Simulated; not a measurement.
# SiN3H3 at 2 levels of theory: results, times and hardware

SiN3H3 has 7 atoms, and is taken here as neutral and with spin multiplicity 1. A run at the r²SCAN-D4/def2-SVP level (75 basis functions) took 0.98 s, on 2 threads of an Arm Neoverse V2. Every run below took under ten seconds.

Neighbour distances: Si–N 1.66 to 2.22 Å, N–N 1.44 Å, Si–H 1.43 Å, N–H 1.01 to 1.02 Å. Single points, run with an electronic-structure code. Hardware for each run: 2 threads of an Arm Neoverse V2.

| Method | Basis | Energy (hartree) | Wall time | Notes |
| --- | --- | --- | --- | --- |
| r²SCAN-D4 | def2-SVP (75 functions) | −455.07841 | 0.98 s | no search from other starts |
| HF | STO-3G (27 functions) | −448.40843 | 0.08 s |  |

No ratio is drawn from the two times, since the runs differ in settings.

The r²SCAN-D4/def2-SVP run was launched with `dft run input.yaml --threads 2 --pin off --max-ram 4350MiB --events-out events.jsonl --progress --plain --runs-dir runs`.

Each time is the wall time of a single run on a shared host, where other jobs can slow it. The times of the program are those of a development build of December 2026. Unless noted, its times include a search for a lower state from other starts. The results hold for the settings shown, and need not be converged.
